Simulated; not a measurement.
# Timings for Co34Al: LDA, r²SCAN and more

The system is a supercell of composition Co34Al. A run at the r²SCAN level (35 atoms, 2×2×2 k mesh) took 4.5 min, on one NVIDIA H100 GPU and 2 threads of an AMD EPYC 7R13 (Zen 3). Every run below took under five minutes.

Cell: 35 atoms, edges of 7.477, 7.477 and 8.065 Å, angles of 90°, 90° and 120°, 11.16 Å³ per atom. Single points with forces, computed with an electronic-structure code. Settings: a 2×2×2 k mesh; spin-polarised. Hardware for each run: one NVIDIA H100 GPU and 2 threads of an AMD EPYC 7R13 (Zen 3).

| Method | Basis | Gap (eV) | Largest force (eV/Å) | Net moment (μB) | Wall time |
| --- | --- | --- | --- | --- | --- |
| LDA | PAW (an earlier set), 420 eV | none | 0.222 | 52.54 | 25 s |
| PBEsol | PAW (an earlier set), 420 eV | none | 0.139 | 53.49 | 25 s |
| r²SCAN | PAW (an earlier set), 500 eV | none | 0.585 | 57.92 | 4.5 min |

No ratio to LDA is drawn for r²SCAN, since the runs differ in settings.

Times are wall-clock times, each measured once on a shared host, where other jobs can slow it. Other jobs may have used the GPU too. The times of the program are those of a development build of December 2026. With spin, its times can include a search for a lower state. The 2×2×2 mesh is coarse, and a denser one would cost more. Some runs may not have reached the lowest state. Results belong to these settings; their convergence is not shown here.
